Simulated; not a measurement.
The cost of calculations on Na3LaO3

The system is a periodic cell of composition Na3LaO3. A run at the r²SCAN level (7 atoms, 8×6×6 k mesh) finished in 95 s, on 1 thread of an Intel Xeon at 2.7 GHz. Every run below took under five minutes.

Cell: 7 atoms, space group P1, edges of 4.176, 5.637 and 6.413 Å, angles of 111.5°, 105.7° and 96.4°, 18.78 Å³ per atom. Single points with forces and stress, computed with an electronic-structure code. Settings: no spin polarisation. Each run used 1 thread of an Intel Xeon at 2.7 GHz.

Method  Basis        k mesh  Gap (eV)  Pressure (GPa)  Largest force (eV/Å)  Wall time
PBE     PAW, 420 eV  4×4×4   2.16      0.0             0.003                 14 s
r²SCAN  PAW, 500 eV  8×6×6   2.55      −1.4            0.100                 95 s

No ratio is drawn from the two times, since the runs differ in settings.

The r²SCAN run was launched with:
    dft run input.yaml --threads 1 --pin off --max-ram 2560MiB --backend cpu --events-out ev --progress --plain --runs-dir out

Each time is the wall time of a single run on a shared host, where other jobs can slow it. The program was a development build of December 2026, and later builds may differ in speed. Gaps are read on the k mesh, which can miss the band edges. Results belong to these settings; their convergence is not shown here.
